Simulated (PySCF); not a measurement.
# What PBE and B3LYP cost for C3H6BClS

C3H6BClS (SMILES C=C(Cl)BSC) has 12 atoms, and is taken here as neutral and with spin multiplicity 1. An NMR calculation at the B3LYP/pcSseg-1 level (146 basis functions) took 13 s in PySCF, on 1 thread of an Arm Neoverse V1.

Neighbour distances include: C–Cl 1.75 Å, C–S 1.82 Å, B–S 1.77 Å, C–C 1.34 Å. NMR calculations, computed with PySCF 2.14.0 (with in-house routines). Settings: pcSseg-1 (146 functions); density fitting.
- BLYP: 19 s on 1 thread of an Arm Neoverse V1; mean C shielding 70.6 ppm, mean H shielding 27.10 ppm, HOMO–LUMO gap 3.48 eV
- PBE: 18 s on 1 thread of an Arm Neoverse V1; mean C shielding 75.9 ppm, mean H shielding 26.86 ppm, HOMO–LUMO gap 3.48 eV
- B3LYP: 13 s on 1 thread of an Arm Neoverse V1; mean C shielding 73.8 ppm, mean H shielding 27.09 ppm, HOMO–LUMO gap 5.06 eV
- PBE0: 12 s on 1 thread of an Arm Neoverse V2; mean C shielding 79.6 ppm, mean H shielding 26.90 ppm, HOMO–LUMO gap 5.46 eV

At the same numerical settings on the same kind of machine, B3LYP took about 0.71 times as long as PBE. A ratio under one can come from fewer iterations or a quieter host. No ratio to PBE is drawn for PBE0, since the runs differ in hardware.

Each time is the wall time of a single run on a shared host, where other jobs can slow it. Results belong to these settings; their convergence is not shown here.
